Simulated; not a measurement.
# The cost of calculations on CH2BCl

CH2BCl (SMILES B=CCl) has 5 atoms, and is taken here as neutral and with spin multiplicity 1. A run at the CCSD(T)/def2-TZVPP level (132 basis functions) needed 7.0 s, on 2 threads of an Arm Neoverse V2. Every run below took under ten seconds.

Neighbour distances: C–Cl 1.73 Å, B–C 1.39 Å, C–H 1.08 Å, B–H 1.17 Å. Single points, run with an electronic-structure code. Settings: def2-TZVPP (132 functions). Hardware for each run: 2 threads of an Arm Neoverse V2.
- PBE-D4: 0.95 s; energy −524.02687 hartree
- r²SCAN-D4: 1.9 s; energy −524.23335 hartree
- B3LYP-D4: 1.2 s; energy −524.33639 hartree
- PBE0-D4: 1.2 s; energy −524.07154 hartree, HOMO–LUMO gap 4.28 eV
- ωB97M-V: 3.9 s; energy −524.25413 hartree
- CCSD(T) (7 frozen orbitals): 7.0 s; energy −523.66008 hartree, correlation energy −0.49271 hartree

At the same numerical settings on the same kind of machine, ωB97M-V took about 2.0 times as long as r²SCAN-D4, and CCSD(T) about 3.6 times.

The CCSD(T) run was launched with `dft run in.yaml --threads 2 --pin off --events-out ev --progress --plain --max-ram 4352MiB`.

Times are wall-clock times, each measured once on a shared host, where other jobs can slow it. The program was a development build of December 2026, and later builds may differ in speed. Unless noted, its times include a search for a lower state from other starts. The results hold for the settings shown, and need not be converged.
